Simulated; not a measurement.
# Timings for CH6FGaSi: LDA, CCSD(T) and more

CH6FGaSi (SMILES [CH3][GaH][SiH2]F) has 10 atoms, and is taken here as neutral and with spin multiplicity 1. A run at the CCSD(T)/def2-TZVPP level (236 basis functions) finished in 3.7 min, on 4 threads of an Arm Neoverse N1.

Neighbour distances include: Ga–Si 2.42 Å, Ga–C 1.97 Å, Si–F 1.61 Å, Ga–H 1.58 Å. Single points, run with an electronic-structure code. Hardware for each run: 4 threads of an Arm Neoverse N1.

| Method | Basis | Energy (hartree) | Correlation energy (hartree) | HOMO–LUMO gap (eV) | Dipole (D) | Wall time | Notes |
| --- | --- | --- | --- | --- | --- | --- | --- |
| LDA | def2-TZVPP (236 functions) | −2350.78671 | – | 3.42 | – | 1.9 s |  |
| BLYP-D4 | def2-TZVPP (236 functions) | −2356.06822 | – | 3.49 | – | 3.1 s |  |
| B97M-V | def2-TZVPP (236 functions) | −2355.54801 | – | 3.91 | – | 15 s |  |
| r²SCAN-D4 | def2-TZVPP (236 functions) | −2355.92122 | – | 4.01 | 1.31 | 8.0 s | also forces |
| HSE06-D4 | def2-TZVPP (236 functions) | −2355.49178 | – | 4.69 | – | 5.5 s |  |
| PBE0-D4 | def2-TZVPP (236 functions) | −2355.50637 | – | 5.46 | – | 4.8 s |  |
| r²SCAN0-D4 | def2-TZVPP (236 functions) | −2355.87565 | – | 5.73 | – | 8.5 s |  |
| PBE-QIDH | def2-TZVPP (236 functions) | −2355.06278 | – | – | – | 9.0 s | 16 frozen orbitals |
| MP2 | def2-QZVPP (453 functions) | −2354.23821 | −1.07574 | – | – | 32 s | 16 frozen orbitals |
| RPA@PBE | def2-TZVPP (236 functions) | −2354.32411 | −1.28696 | – | – | 7.5 s | 16 frozen orbitals |
| CCSD(T) | def2-TZVPP (236 functions) | −2353.95084 | −0.84482 | – | – | 3.7 min | 16 frozen orbitals |

At the same numerical settings on the same kind of machine, PBE-QIDH/def2-TZVPP took about 4.7 times as long as LDA/def2-TZVPP, RPA@PBE/def2-TZVPP about 3.9 times and CCSD(T)/def2-TZVPP about 110 times. No ratio to LDA/def2-TZVPP is drawn for r²SCAN-D4/def2-TZVPP or MP2/def2-QZVPP, since the runs differ in settings.

The CCSD(T)/def2-TZVPP run was launched with `dft run in.yaml --threads 4 --pin off --events-out ev --progress --plain --max-ram 10444MiB`.

Each time is the wall time of a single run on a shared host, where other jobs can slow it. The times of the program are those of a development build of December 2026. Unless noted, its times include a search for a lower state from other starts. Results belong to these settings; their convergence is not shown here.
